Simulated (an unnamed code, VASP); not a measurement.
# How long does HSE06 take for B4Sb3P?

The system is a crystal of composition B4Sb3P. A run at the HSE06 level (8 atoms, 4×4×4 k mesh) took 6.6 min in the unnamed code, on 4 threads of an AMD EPYC (Zen 3).

Cell: 8 atoms, space group Amm2, edges of 3.591, 6.224 and 6.224 Å, angles of 70.4°, 90° and 90°, 16.38 Å³ per atom. Single points with forces, stress and bands on a path, computed with the unnamed code. Settings: no spin polarisation. Each one ran with 4 threads of an AMD EPYC (Zen 3).

| Method | Basis | k mesh | Gap (eV) | Pressure (GPa) | Largest force (eV/Å) | Wall time | Notes |
| --- | --- | --- | --- | --- | --- | --- | --- |
| PBE | PAW, 420 eV | 8×4×4 | 0.50 | 1.4 | 0.079 | 31 s |  |
| r²SCAN | PAW, 500 eV | 8×4×4 | 0.60 | 0.0 | 0.007 | 33 s | also fields on a grid |
| HSE06 | PAW, 420 eV | 4×4×4 | 1.03 | −1.4 | 0.056 | 6.6 min |  |
| PBE0 | PAW, 420 eV | 4×4×4 | 1.70 | −1.5 | 0.068 | 7.3 min |  |

No ratio to PBE is drawn for r²SCAN, HSE06 or PBE0, since the runs differ in settings.

Starting cell: 8 atoms, space group Amm2, edges of 3.605, 6.249 and 6.249 Å, angles of 70.4°, 90° and 90°, 16.58 Å³ per atom. Relaxation of cell and atoms, computed with VASP 6.6.1. Settings: plane waves to 550 eV with PAW (B, P, Sb); a 6×4×4 k mesh; no spin polarisation. Result: relaxed volume 16.44 Å³/atom, gap 0.59 eV.

The HSE06 run was launched with `dft run input.yaml --threads 4 --pin off --max-ram 6451MiB --backend cpu --events-out ev --progress --plain --runs-dir out`.

Times are wall-clock times, each measured once on a host shared with other jobs, which makes it rough. The unnamed code was a development build of December 2026, and later builds may differ in speed. Gaps are read on the k mesh, which can miss the band edges. Results belong to these settings; their convergence is not shown here.
